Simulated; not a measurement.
# What HF and r²SCAN cost for AlN2H2

AlN2H2 (SMILES N=[NH+][Al]) has 5 atoms, and is taken here with a charge of +1 and with spin multiplicity 1. A run at the r²SCAN-D4/def2-SVP level (56 basis functions) took 1.2 s, on 1 thread of an Arm Neoverse V1. Every run below took under ten seconds.

Neighbour distances: Al–N 1.92 Å, N–N 1.25 Å, N–H 1.03 to 1.06 Å. Single points, computed with an electronic-structure code. Each one ran with 1 thread of an Arm Neoverse V1.

| Method | Basis | Energy (hartree) | Wall time | Notes |
| --- | --- | --- | --- | --- |
| r²SCAN-D4 | def2-SVP (56 functions) | −352.53868 | 1.2 s | no search from other starts |
| HF | STO-3G (21 functions) | −347.44647 | 0.10 s |  |

No cost ratio is given, since the runs differ in settings.

The r²SCAN-D4/def2-SVP run was launched with `dft run input.yaml --threads 1 --pin off --max-ram 2610MiB --events-out events.jsonl --progress --plain --runs-dir runs`.

Each time is the wall time of a single run on a shared host, where other jobs can slow it. The times of the program are those of a development build of December 2026. Unless noted, its times include a search for a lower state from other starts. The results hold for the settings shown, and need not be converged.
